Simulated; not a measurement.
# CGeN at 13 levels of theory: results, times and hardware

CGeN has 3 atoms, and is taken here with a charge of +1 and with spin multiplicity 1. A run at the CCSDT(Q)/cc-pVTZ level (103 basis functions) finished in 4.8 s, on one NVIDIA H100 GPU and 2 threads of an AMD EPYC 7R13 (Zen 3). Every run below took under a minute.

Neighbour distances: Ge–N 1.86 Å, C–N 1.18 Å. Single points, computed with an electronic-structure code.

| Method | Basis | Energy (hartree) | Correlation energy (hartree) | HOMO–LUMO gap (eV) | Wall time | Hardware | Notes |
| --- | --- | --- | --- | --- | --- | --- | --- |
| BLYP | cc-pVTZ (103 functions) | −2169.62351 | – | – | 1.1 s | 1 thread, AMD EPYC 7R13 (Zen 3) |  |
| PBE | cc-pVTZ (103 functions) | −2169.14081 | – | 1.78 | 1.2 s | 1 thread, AMD EPYC 7R13 (Zen 3) |  |
| r²SCAN | cc-pVTZ (103 functions) | −2169.49229 | – | – | 2.2 s | 1 thread, AMD EPYC 7R13 (Zen 3) |  |
| HF | cc-pVTZ (103 functions) | −2167.44392 | – | – | 3.2 s | 1 thread, AMD EPYC 7R13 (Zen 3) | unrestricted |
| B3LYP | cc-pVTZ (103 functions) | −2169.61424 | – | – | 1.5 s | 1 thread, AMD EPYC 7R13 (Zen 3) |  |
| PBE0 | cc-pVTZ (103 functions) | −2169.18695 | – | 4.18 | 1.4 s | 1 thread, AMD EPYC 7R13 (Zen 3) |  |
| ωB97M-V | cc-pVTZ (103 functions) | −2169.43784 | – | 8.64 | 4.4 s | 1 thread, AMD EPYC 7R13 (Zen 3) |  |
| B2PLYP | cc-pVTZ (103 functions) | −2169.09105 | – | – | 2.9 s | 1 thread, AMD EPYC 7R13 (Zen 3) | 16 frozen orbitals |
| MP2 | def2-mTZVP (74 functions) | −2167.72031 | −0.32083 | – | 0.60 s | 1 thread, Arm Neoverse V1 | 16 frozen orbitals; no search from other starts |
| RPA@PBE | cc-pVTZ (103 functions) | −2168.01761 | −0.61749 | – | 2.3 s | 1 thread, AMD EPYC 7R13 (Zen 3) | 16 frozen orbitals |
| CCSD(T) | cc-pVTZ (103 functions) | −2167.85178 | −0.40783 | – | 2.5 s | 1 thread, AMD EPYC 7R13 (Zen 3) | 16 frozen orbitals |
| CCSD(T) | def2-QZVPP (203 functions) | −2167.88210 | −0.42867 | – | 16 s | 1 thread, Arm Neoverse V2 | 16 frozen orbitals |
| BCCD(T) | cc-pVTZ (103 functions) | −2167.85202 | −0.40808 | – | 3.3 s | 1 thread, AMD EPYC 7R13 (Zen 3) | 16 frozen orbitals |
| CCSDT(Q) | cc-pVTZ (103 functions) | −2167.85363 | −0.40968 | – | 4.8 s | 1 × NVIDIA H100 + 2 threads, AMD EPYC 7R13 (Zen 3) | 16 frozen orbitals |

With matching settings and hardware, B2PLYP/cc-pVTZ took about 2.4 times as long as PBE/cc-pVTZ, RPA@PBE/cc-pVTZ about 1.9 times and CCSD(T)/cc-pVTZ about 2.2 times. No ratio to PBE/cc-pVTZ is drawn for MP2/def2-mTZVP, CCSD(T)/def2-QZVPP or CCSDT(Q)/cc-pVTZ, since the runs differ in hardware or settings. CCSDT(Q)/cc-pVTZ lies 1.85 millihartree below CCSD(T)/cc-pVTZ.

The CCSDT(Q)/cc-pVTZ run was launched with `dft run in.yaml --threads 2 --pin off --events-out ev --progress --plain --max-ram 15360MiB --backend cuda --devices 0, --max-vram 18GiB`.

Each time is the wall time of a single run on a host shared with other jobs, which makes it rough. Other jobs may have used the GPU too. The times of the program are those of a development build of December 2026. Unless noted, its times include a search for a lower state from other starts. Results belong to these settings; their convergence is not shown here.
